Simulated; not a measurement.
# How long does PBE0 take for Cs5?

Cs5 has 5 atoms, and is taken here with a charge of −1 and with spin multiplicity 3, which need not be its ground state. A run at the PBE0/def2-TZVPD level (160 basis functions) finished in 58 s, on 4 threads of an Arm Neoverse V1. Every run below took under five minutes.

Neighbour distances: Cs–Cs 5.06 to 5.73 Å. Single points, run with an electronic-structure code. Settings: def2-TZVPD (160 functions); unrestricted; no search from other starts; core potential. Each one ran with 4 threads of an Arm Neoverse V1.

| Method | Energy (hartree) | Wall time | Notes |
| --- | --- | --- | --- |
| PBE | −100.82794 | 25 s | started from an earlier run |
| r²SCAN | −100.82591 | 74 s | started from an earlier run |
| PBE0 | −100.78520 | 58 s |  |

No ratio to PBE is drawn for r²SCAN or PBE0, because of different settings or a start from an earlier run. The highest filled level lies above zero in at least one run, where the extra charge is then held only by the finite basis. ⟨S²⟩ of the unrestricted determinant reaches 2.53, against 2.00 for a pure spin state.

The PBE0 run was launched with `dft run in.yaml --threads 4 --pin off --events-out ev --progress --plain --max-ram 3916MiB`.

Times are wall-clock times, each measured once on a shared host, where other jobs can slow it. The times of the program are those of a development build of December 2026. Results belong to these settings; their convergence is not shown here.
